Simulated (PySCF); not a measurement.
# C8H14OSi: results and run times by method

C8H14OSi (SMILES C=C[Si](C=C)(C=C)OCC) has 24 atoms, and is taken here as neutral and with spin multiplicity 1. An NMR calculation at the B3LYP/pcSseg-1 level (247 basis functions) needed 31 s in PySCF, on 2 threads of an Intel Xeon at 2.8 GHz. Every run below took under a minute.

Neighbour distances include: Si–O 1.67 Å, Si–C 1.86 to 1.87 Å, C–O 1.41 Å, C–C 1.34 to 1.51 Å. NMR calculations, computed with PySCF 2.14.0 (with in-house routines). Settings: pcSseg-1 (247 functions); density fitting. Each one ran with 2 threads of an Intel Xeon at 2.8 GHz.

| Method | Mean C shielding (ppm) | Mean H shielding (ppm) | HOMO–LUMO gap (eV) | Wall time | Notes |
| --- | --- | --- | --- | --- | --- |
| B3LYP | 60.8 | 26.57 | 6.67 | 31 s |  |
| PBE0 | 66.1 | 26.38 | 7.08 | 47 s | also field gradients and fields on a grid |

No ratio is drawn from the two times, since the runs differ in settings.

Each time is the wall time of a single run on a shared host, where other jobs can slow it. The results hold for the settings shown, and need not be converged.
